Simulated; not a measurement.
How long does r²SCAN take for CH3BMgSi?

CH3BMgSi has 7 atoms, and is taken here as neutral and with spin multiplicity 1. A run at the r²SCAN-D4/def2-SVP level (79 basis functions) took 4.2 s, on 1 thread of an Intel Xeon at 2.5 GHz (Skylake/Cascade Lake). Every run below took under ten seconds.

Neighbour distances include: Mg–Si 2.76 Å, Si–C 1.85 Å, Mg–C 2.69 Å, Mg–B 2.07 Å. Single points, run with an electronic-structure code. Hardware for each run: 1 thread of an Intel Xeon at 2.5 GHz (Skylake/Cascade Lake).

Method     Basis                    Energy (hartree)  Wall time  Notes
r²SCAN-D4  def2-SVP (79 functions)  −553.91594        4.2 s      no search from other starts
HF         STO-3G (31 functions)    −546.05589        0.66 s

No cost ratio is given, since the runs differ in settings.

The r²SCAN-D4/def2-SVP run was launched with:
    dft run input.yaml --threads 1 --pin off --max-ram 2610MiB --events-out events.jsonl --progress --plain --runs-dir runs

Times are wall-clock times, each measured once on a shared host, where other jobs can slow it. The times of the program are those of a development build of December 2026. Unless noted, its times include a search for a lower state from other starts. The results hold for the settings shown, and need not be converged.
